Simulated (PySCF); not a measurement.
# C4H12GeOSi: results and run times by method

C4H12GeOSi (SMILES [CH3][GeH2][O][SiH2]C1CC1) has 19 atoms, and is taken here as neutral and with spin multiplicity 1. An NMR calculation at the PBE0/pcSseg-1 level (210 basis functions) finished in 66 s in PySCF, on 1 thread of an Arm Neoverse V1.

Neighbour distances include: Ge–O 1.78 Å, Ge–C 1.94 Å, Si–O 1.66 Å, Si–C 1.86 Å. NMR calculations, run with PySCF 2.14.0 (with in-house routines). Settings: pcSseg-1 (210 functions); density fitting. Each run used 1 thread of an Arm Neoverse V1.
- KT2: 51 s; mean C shielding 182.0 ppm, mean H shielding 29.17 ppm, HOMO–LUMO gap 6.02 eV
- PBE0 (continuum solvent, water): 66 s; mean C shielding 184.6 ppm, mean H shielding 29.25 ppm, HOMO–LUMO gap 8.43 eV

No cost ratio is given, since the runs differ in settings.

Times are wall-clock times, each measured once on a host shared with other jobs, which makes it rough. The results hold for the settings shown, and need not be converged.
